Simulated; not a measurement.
# What HF and r²SCAN cost for C4H4Cl2O

C4H4Cl2O (SMILES CC(Cl)(Cl)C=C=O) has 11 atoms, and is taken here as neutral and with spin multiplicity 1. A run at the r²SCAN-D4/def2-SVP level (126 basis functions) needed 2.7 s, on 2 threads of an Intel Xeon at 2.7 GHz.

Neighbour distances: C–Cl 1.81 Å, C–O 1.16 Å, C–C 1.30 to 1.51 Å, C–H 1.08 to 1.09 Å. Single points, computed with an electronic-structure code. Hardware for each run: 2 threads of an Intel Xeon at 2.7 GHz.

| Method | Basis | Energy (hartree) | Wall time | Notes |
| --- | --- | --- | --- | --- |
| r²SCAN-D4 | def2-SVP (126 functions) | −1149.77766 | 2.7 s | no search from other starts |
| HF | STO-3G (47 functions) | −1134.88064 | 0.49 s |  |

No cost ratio is given, since the runs differ in settings.

The r²SCAN-D4/def2-SVP run was launched with `dft run input.yaml --threads 2 --pin off --max-ram 4350MiB --events-out events.jsonl --progress --plain --runs-dir runs`.

Each time is the wall time of a single run on a shared host, where other jobs can slow it. The times of the program are those of a development build of December 2026. Unless noted, its times include a search for a lower state from other starts. Results belong to these settings; their convergence is not shown here.
